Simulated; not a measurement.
# The cost of calculations on C3H5BCl2

C3H5BCl2 (SMILES BC1(Cl)CC1Cl) has 11 atoms, and is taken here as neutral and with spin multiplicity 1. A run at the CCSD(T)/def2-TZVPP level (278 basis functions) finished in 3.7 min, on 4 threads of a virtual AMD Turin.

Neighbour distances include: C–Cl 1.73 to 1.75 Å, C–C 1.47 to 1.54 Å, B–C 1.53 Å, C–H 1.08 Å. Single points, run with an electronic-structure code. Each run used 4 threads of a virtual AMD Turin.

| Method | Basis | Energy (hartree) | Correlation energy (hartree) | HOMO–LUMO gap (eV) | Dipole (D) | Wall time | Notes |
| --- | --- | --- | --- | --- | --- | --- | --- |
| LDA | def2-TZVPP (278 functions) | −1058.25117 | – | 3.75 | – | 2.5 s |  |
| revPBE-D4 | def2-TZVPP (278 functions) | −1062.42173 | – | 3.93 | – | 3.5 s |  |
| B97M-V | def2-TZVPP (278 functions) | −1062.37763 | – | 4.48 | – | 12 s |  |
| r²SCAN-D4 | def2-TZVPP (278 functions) | −1062.45162 | – | 4.45 | 2.32 | 7.5 s | also forces |
| HSE06-D4 | def2-TZVPP (278 functions) | −1062.10355 | – | 5.33 | – | 6.5 s |  |
| PBE0-D4 | def2-TZVPP (278 functions) | −1062.12860 | – | 6.11 | – | 6.0 s |  |
| r²SCANh-D4 | def2-TZVPP (278 functions) | −1062.44438 | – | 5.26 | – | 8.1 s |  |
| PBE-QIDH | def2-TZVPP (278 functions) | −1061.93089 | – | – | – | 10 s | 14 frozen orbitals |
| MP2 | def2-QZVPP (518 functions) | −1061.29636 | −1.05133 | – | – | 29 s | 14 frozen orbitals |
| RPA@PBE | def2-TZVPP (278 functions) | −1061.76003 | −1.60848 | – | – | 6.5 s | 14 frozen orbitals |
| CCSD(T) | def2-TZVPP (278 functions) | −1061.29201 | −1.07864 | – | – | 3.7 min | 14 frozen orbitals |

On like hardware and at like settings, PBE-QIDH/def2-TZVPP took about 4.0 times as long as LDA/def2-TZVPP, RPA@PBE/def2-TZVPP about 2.6 times and CCSD(T)/def2-TZVPP about 89 times. No ratio to LDA/def2-TZVPP is drawn for r²SCAN-D4/def2-TZVPP or MP2/def2-QZVPP, since the runs differ in settings.

Times are wall-clock times, each measured once on a host shared with other jobs, which makes it rough. The times of the program are those of a development build of December 2026. Unless noted, its times include a search for a lower state from other starts. Results belong to these settings; their convergence is not shown here.
